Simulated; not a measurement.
# Timings for C18H14S: PBE, CCSD(T) and more

C18H14S (SMILES Sc1ccc(-c2ccc(-c3ccccc3)cc2)cc1) has 33 atoms, and is taken here as neutral and with spin multiplicity 1. A run at the CCSD(T)/def2-SVP level (340 basis functions) needed 37 s, on one NVIDIA H100 GPU and 2 threads of an AMD EPYC 7R13 (Zen 3), building on an earlier run. Every run below took under a minute.

Neighbour distances: C–S 1.77 Å, C–C 1.39 to 1.48 Å, S–H 1.35 Å, C–H 1.09 Å. Single points, computed with an electronic-structure code. Settings: no search from other starts. Hardware for each run: one NVIDIA H100 GPU and 2 threads of an AMD EPYC 7R13 (Zen 3).
- PBE-D4 (def2-SVP, 340 functions; started from an earlier run): 2.7 s; energy −1090.91893 hartree, HOMO–LUMO gap 3.02 eV
- r²SCAN-D4 (def2-TZVP, 679 functions; density fitting; started from an earlier run): 3.9 s; energy −1092.39334 hartree, HOMO–LUMO gap 3.25 eV
- HF (def2-mTZVPP, 439 functions; density fitting): 1.7 s; energy −1087.51836 hartree
- PBE0-D4 (def2-SVP, 340 functions; started from an earlier run): 2.8 s; energy −1091.01753 hartree, HOMO–LUMO gap 4.65 eV
- RPA@PBE (def2-SVP, 340 functions; 23 frozen orbitals; started from an earlier run): 4.1 s; energy −1090.40052 hartree, correlation energy −3.83660 hartree
- CCSD(T) (def2-SVP, 340 functions; 23 frozen orbitals; started from an earlier run): 37 s; energy −1089.37844 hartree, correlation energy −2.68504 hartree

No ratio to PBE-D4/def2-SVP is drawn for the higher levels, because of different settings or a start from an earlier run.

The CCSD(T)/def2-SVP run was launched with `dft run in.yaml --threads 2 --pin off --events-out ev --progress --plain --max-ram 22528MiB --backend cuda --devices 0, --max-vram 18GiB`.

Each time is the wall time of a single run on a host shared with other jobs, which makes it rough. Other jobs may have used the GPU too. The times of the program are those of a development build of December 2026. The results hold for the settings shown, and need not be converged.
